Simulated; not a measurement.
# The cost of calculations on C3H9PSSi

C3H9PSSi (SMILES [SiH3]C1CC[PH]1=S) has 15 atoms, and is taken here as neutral and with spin multiplicity 1. A run at the CCSD(T)/def2-SVP level (141 basis functions) needed 16 s, on 4 threads of an Intel Xeon Platinum 8259CL (Cascade Lake). Every run below took under a minute.

Neighbour distances include: P–S 1.93 Å, C–P 1.86 to 1.87 Å, Si–C 1.89 Å, C–C 1.55 to 1.56 Å. Single points, computed with an electronic-structure code. Each run used 4 threads of an Intel Xeon Platinum 8259CL (Cascade Lake).

| Method | Basis | Energy (hartree) | Correlation energy (hartree) | Wall time | Notes |
| --- | --- | --- | --- | --- | --- |
| MP2 | def2-TZVPP (345 functions) | −1147.09283 | −0.96963 | 12 s | 18 frozen orbitals |
| CCSD(T) | def2-SVP (141 functions) | −1146.49925 | −0.87604 | 16 s | 18 frozen orbitals |

No ratio is drawn from the two times, since the runs differ in settings.

Another geometry was used too. Neighbour distances include: P–S 1.93 Å, C–P 1.85 to 1.86 Å, Si–C 1.90 Å, C–C 1.54 Å. Single point, run with an electronic-structure code. Settings: def2-SVP (141 functions); no search from other starts. r²SCAN-D4 took 2.3 s on 4 threads of an Intel Xeon Platinum 8259CL (Cascade Lake). Result: energy −1148.20703 hartree.

The CCSD(T)/def2-SVP run was launched with `dft run input.yaml --threads 4 --pin off --max-ram 7830MiB --events-out events.jsonl --progress --plain --runs-dir runs`.

Times are wall-clock times, each measured once on a host shared with other jobs, which makes it rough. The program was a development build of December 2026, and later builds may differ in speed. Unless noted, its times include a search for a lower state from other starts. The results hold for the settings shown, and need not be converged.
